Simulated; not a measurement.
# SiH2SO2: results and run times by method

SiH2SO2 has 6 atoms, and is taken here as neutral and with spin multiplicity 1. A run at the CCSD(T)/def2-TZVPP level (174 basis functions) needed 25 s, on 4 threads of an Arm Neoverse V1.

Neighbour distances: Si–S 1.93 Å, Si–O 1.61 to 1.63 Å, O–H 0.96 Å. The geometry need not be a minimum. Single points, run with an electronic-structure code. Hardware for each run: 4 threads of an Arm Neoverse V1.

| Method | Basis | Energy (hartree) | Correlation energy (hartree) | HOMO–LUMO gap (eV) | Wall time | Notes |
| --- | --- | --- | --- | --- | --- | --- |
| BLYP-D4 | def2-TZVPP (174 functions) | −839.54465 | – | – | 1.6 s |  |
| PBE-D4 | def2-TZVPP (174 functions) | −839.08536 | – | – | 1.4 s |  |
| B97M-V | def2-TZVPP (174 functions) | −839.33716 | – | – | 5.5 s |  |
| r²SCAN-D4 | def2-TZVPP (174 functions) | −839.43519 | – | – | 3.2 s |  |
| B3LYP-D4 | def2-TZVPP (174 functions) | −839.60000 | – | – | 3.1 s |  |
| PBE0-D4 | def2-TZVPP (174 functions) | −839.14007 | – | 6.48 | 3.2 s |  |
| ωB97M-V | def2-TZVPP (174 functions) | −839.47935 | – | – | 5.0 s |  |
| PBE-QIDH | def2-TZVPP (174 functions) | −838.94749 | – | – | 2.8 s | 12 frozen orbitals |
| MP2 | def2-QZVPP (314 functions) | −838.42646 | −0.81815 | – | 8.5 s | 12 frozen orbitals |
| RPA@PBE | def2-TZVPP (174 functions) | −838.70623 | −1.17759 | – | 2.7 s | 12 frozen orbitals |
| CCSD(T) | def2-TZVPP (174 functions) | −838.38584 | −0.80508 | – | 25 s | 12 frozen orbitals |

On like hardware and at like settings, PBE-QIDH/def2-TZVPP took about 1.9 times as long as PBE-D4/def2-TZVPP, RPA@PBE/def2-TZVPP about 1.9 times and CCSD(T)/def2-TZVPP about 17 times. No ratio to PBE-D4/def2-TZVPP is drawn for MP2/def2-QZVPP, since the runs differ in settings.

The CCSD(T)/def2-TZVPP run was launched with `dft run in.yaml --threads 4 --pin off --events-out ev --progress --plain --max-ram 9574MiB`.

Each time is the wall time of a single run on a shared host, where other jobs can slow it. The times of the program are those of a development build of December 2026. Unless noted, its times include a search for a lower state from other starts. The results hold for the settings shown, and need not be converged.
